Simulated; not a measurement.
# The cost of calculations on GeNH3OF

GeNH3OF (SMILES [NH2+]=[Ge]([OH])[F]) has 7 atoms, and is taken here with a charge of +1 and with spin multiplicity 3, which need not be its ground state. A run at the PBE0/def2-TZVPD level (198 basis functions) needed 9.9 s, on 2 threads of an Intel Xeon Platinum 8259CL (Cascade Lake).

Neighbour distances include: Ge–F 1.69 Å, Ge–O 1.70 Å, Ge–N 1.72 Å, O–H 0.98 Å. Single point, run with an electronic-structure code. Settings: def2-TZVPD (198 functions); unrestricted. PBE0 took 9.9 s on 2 threads of an Intel Xeon Platinum 8259CL (Cascade Lake). Result: energy −2307.82165 hartree.

Another geometry was used too. Neighbour distances include: Ge–F 1.68 Å, Ge–O 1.65 Å, Ge–N 1.73 Å, O–H 0.97 Å. Single point, run with an electronic-structure code. Settings: def2-SVP (89 functions); unrestricted; no search from other starts. r²SCAN-D4 took 2.7 s on 2 threads of an Intel Xeon Platinum 8259CL (Cascade Lake). Result: energy −2307.65033 hartree.

The PBE0/def2-TZVPD run was launched with `dft run input.yaml --threads 2 --pin off --max-ram 4350MiB --events-out events.jsonl --progress --plain --runs-dir runs`.

Times are wall-clock times, each measured once on a host shared with other jobs, which makes it rough. The times of the program are those of a development build of December 2026. Unless noted, its times include a search for a lower state from other starts. Results belong to these settings; their convergence is not shown here.
